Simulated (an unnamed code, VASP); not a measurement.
# What PBE and HSE06 cost for LiSi15O32

The system is a supercell of composition LiSi15O32. A run at the HSE06 level (48 atoms, 1×1×1 k mesh) took 83 s in the unnamed code, on 8 threads of an Arm Neoverse V2, building on an earlier run.

Cell: 48 atoms, edges of 10.098 Å, angles of 119.6°, 119.6° and 90.7°, 15.27 Å³ per atom. Single points with forces, run with the unnamed code. Settings: a 1×1×1 k mesh; spin-polarised; total moment held. Each run used 8 threads of an Arm Neoverse V2.

| Method | Basis | Gap (eV) | Largest force (eV/Å) | Net moment (μB) | Wall time | Notes |
| --- | --- | --- | --- | --- | --- | --- |
| PBE | PAW (an earlier set), 420 eV | 0.53 | 0.029 | 3.00 | 2.0 s | started from an earlier run |
| r²SCAN | PAW (an earlier set), 500 eV | 0.81 | 0.714 | 3.00 | 14 s |  |
| HSE06 | PAW (an earlier set), 420 eV | 1.45 | 1.386 | 3.00 | 83 s | started from an earlier run; also populations, field gradients and analysis of states |

No ratio to PBE is drawn for r²SCAN or HSE06, since the runs differ in settings. From PBE to HSE06 the gap goes from 0.53 to 1.45 eV.

Cell: 48 atoms, edges of 10.098 Å, angles of 119.6°, 119.6° and 90.7°, 15.27 Å³ per atom. Its atoms' positions may differ from those above. Single points with forces, stress and populations, computed with VASP 6.6.1. Settings: a 1×1×1 k mesh; spin-polarised; total moment held.

| Method | Basis | Pressure (GPa) | Largest force (eV/Å) | Net moment (μB) | Hardware | Notes |
| --- | --- | --- | --- | --- | --- | --- |
| r²SCAN | PAW (Li_sv, O, Si), 720 eV | −3.8 | 0.783 | 3.00 | 1 × NVIDIA H100 + 1 MPI rank, AMD EPYC 7R13 (Zen 3) | also fields on a grid |
| HSE06 | PAW (Li_sv, O, Si), 650 eV | −4.2 | 1.427 | 3.00 | 1 × NVIDIA H100 + 4 MPI ranks, AMD EPYC 7R13 (Zen 3) | PRECFOCK = Fast; also field gradients |

The forces show that the atoms are well away from equilibrium.

The HSE06 (unnamed code) run was launched with `dft run input.yaml --threads 8 --pin off --max-ram 18841MiB --backend cpu --events-out ev --progress --plain --runs-dir out`.

Times are wall-clock times, each measured once on a shared host, where other jobs can slow it. The times of the unnamed code are those of a development build of December 2026. With spin, its times can include a search for a lower state. Gaps lie between the cell's highest filled and lowest empty level on the k mesh. The 1×1×1 mesh is coarse, and a denser one would cost more. The results hold for the settings shown, and need not be converged.
